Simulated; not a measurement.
# The cost of calculations on C6H7NS

C6H7NS (SMILES Nc1cccc(S)c1) has 15 atoms, and is taken here as neutral and with spin multiplicity 1. A run at the CCSD(T)/def2-SVP level (151 basis functions) finished in 81 s, on 2 threads of an Arm Neoverse V1. Every run below took under five minutes.

Neighbour distances include: C–S 1.78 Å, C–N 1.39 Å, C–C 1.39 to 1.41 Å, S–H 1.35 Å. Single points, run with an electronic-structure code. Each run used 2 threads of an Arm Neoverse V1.

| Method | Basis | Energy (hartree) | Correlation energy (hartree) | Wall time | Notes |
| --- | --- | --- | --- | --- | --- |
| MP2 | def2-TZVPP (357 functions) | −684.71330 | −1.33479 | 26 s | 12 frozen orbitals |
| CCSD(T) | def2-SVP (151 functions) | −684.10861 | −1.18305 | 81 s | 12 frozen orbitals |

No ratio is drawn from the two times, since the runs differ in settings.

Another geometry was used too. Neighbour distances include: C–S 1.77 Å, C–N 1.38 Å, C–C 1.38 to 1.40 Å, S–H 1.33 Å. Single point, run with an electronic-structure code. Settings: def2-SVP (151 functions); no search from other starts. r²SCAN-D4 took 4.5 s on 2 threads of an Arm Neoverse V1. Result: energy −685.27461 hartree, HOMO–LUMO gap 4.26 eV.

The CCSD(T)/def2-SVP run was launched with `dft run input.yaml --threads 2 --pin off --max-ram 5220MiB --events-out events.jsonl --progress --plain --runs-dir runs`.

Times are wall-clock times, each measured once on a host shared with other jobs, which makes it rough. The times of the program are those of a development build of December 2026. Unless noted, its times include a search for a lower state from other starts. Results belong to these settings; their convergence is not shown here.
